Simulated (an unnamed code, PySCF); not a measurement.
# How long does CCSD(T) take for InF2?

InF2 has 3 atoms, and is taken here as neutral and with spin multiplicity 2.

Neighbour distances: In–F 1.97 Å. Single points, computed with the unnamed code. Settings: def2-SVP (54 functions); unrestricted; core potential. Each one ran with 1 thread of an Arm Neoverse V2.

| Method | Energy (hartree) | Correlation energy (hartree) | Wall time | Notes |
| --- | --- | --- | --- | --- |
| BLYP | −389.63271 | – | 1.1 s |  |
| SVWN5 | −388.10495 | – | 0.64 s |  |
| r²SCAN | −389.67234 | – | 3.3 s |  |
| HF | −387.95508 | – | 0.50 s |  |
| B3LYP | −389.74763 | – | 1.6 s |  |
| PBE0-D4 | −389.49244 | – | 1.6 s |  |
| ωB97M-V | −389.57686 | – | 7.8 s |  |
| B2PLYP | −389.26546 | – | 2.0 s | 6 frozen orbitals |
| MP2 | −388.39822 | −0.44313 | 0.56 s | 6 frozen orbitals |
| RPA@PBE | −388.57418 | −0.67880 | 1.9 s | 6 frozen orbitals |
| CCSD(T) | −388.41145 | −0.45637 | 2.5 s | 6 frozen orbitals |

No ratio to BLYP is drawn for the higher levels, because of different settings or searches for a lower state. MP2 gives 97 % of the correlation energy of CCSD(T).

Another geometry was used too. Neighbour distances: In–F 1.96 Å. Single points, run with PySCF 2.14.0. Settings: def2-SVPD (78 functions); unrestricted; core potential. Each run used 1 thread of an Arm Neoverse V1.

| Method | Energy (hartree) | Correlation energy (hartree) | Dipole (D) | Notes |
| --- | --- | --- | --- | --- |
| PBE | −389.53161 | – | 3.07 |  |
| r²SCAN | −389.69881 | – | 3.20 |  |
| B3LYP | −389.77816 | – | 3.36 |  |
| B2PLYP | −389.30565 | – | – | 6 frozen orbitals |
| CCSD(T) | −388.47132 | −0.49056 | – | 6 frozen orbitals |

No ratio to PBE is drawn for the higher levels, since the runs differ in settings.

The CCSD(T)/def2-SVPD run was launched with `OMP_NUM_THREADS=1 python calc.py`.

Times are wall-clock times, each measured once on a host shared with other jobs, which makes it rough. The unnamed code was a development build of December 2026, and later builds may differ in speed. Unless noted, its times include a search for a lower state from other starts. Results belong to these settings; their convergence is not shown here.
